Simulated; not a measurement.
# The cost of calculations on C3H10O2Si

C3H10O2Si (SMILES COC[SiH](C)O) has 16 atoms, and is taken here as neutral and with spin multiplicity 1. A run at the CCSD(T)/def2-SVP level (138 basis functions) finished in 55 s, on 2 threads of an Arm Neoverse V1. Every run below took under a minute.

Neighbour distances include: Si–O 1.67 Å, Si–C 1.87 to 1.90 Å, C–O 1.40 to 1.42 Å, Si–H 1.49 Å. Single points, computed with an electronic-structure code. Hardware for each run: 2 threads of an Arm Neoverse V1.
- MP2 (def2-TZVPP, 337 functions; 10 frozen orbitals): 18 s; energy −559.38195 hartree, correlation energy −1.13088 hartree
- CCSD(T) (def2-SVP, 138 functions; 10 frozen orbitals): 55 s; energy −558.81576 hartree, correlation energy −0.99169 hartree

No cost ratio is given, since the runs differ in settings.

Another geometry was used too. Neighbour distances include: Si–O 1.63 Å, Si–C 1.90 to 1.92 Å, C–O 1.40 to 1.42 Å, Si–H 1.46 Å. Single point, computed with an electronic-structure code. Settings: def2-SVP (138 functions); no search from other starts. r²SCAN-D4 took 3.9 s on 2 threads of an Arm Neoverse V1. Result: energy −559.83500 hartree, HOMO–LUMO gap 6.99 eV.

The CCSD(T)/def2-SVP run was launched with `dft run input.yaml --threads 2 --pin off --max-ram 5220MiB --events-out events.jsonl --progress --plain --runs-dir runs`.

Times are wall-clock times, each measured once on a shared host, where other jobs can slow it. The program was a development build of December 2026, and later builds may differ in speed. Unless noted, its times include a search for a lower state from other starts. The results hold for the settings shown, and need not be converged.
